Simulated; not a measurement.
# SiH2SCl2 at 2 levels of theory: results, times and hardware

SiH2SCl2 has 6 atoms, and is taken here with a charge of +1 and with spin multiplicity 2. A run at the B3LYP/6-31G* level (80 basis functions) took 29 s, on 1 thread of an Arm Neoverse V1. Every run below took under a minute.

Neighbour distances: Si–Cl 2.04 Å, Si–S 2.11 Å, S–H 1.35 Å, Si–H 1.47 Å. Single points, computed with an electronic-structure code. Settings: unrestricted. Each one ran with 1 thread of an Arm Neoverse V1.
- HF (3-21G, 56 functions): 2.6 s; energy −1598.41918 hartree
- B3LYP (6-31G*, 80 functions): 29 s; energy −1609.02014 hartree

No cost ratio is given, since the runs differ in settings.

The B3LYP/6-31G* run was launched with `dft run job.yaml --threads 1 --pin off --max-ram 2610MiB --events-out events.jsonl --progress --plain --runs-dir runs`.

Times are wall-clock times, each measured once on a shared host, where other jobs can slow it. The times of the program are those of a development build of December 2026. Unless noted, its times include a search for a lower state from other starts. Results belong to these settings; their convergence is not shown here.
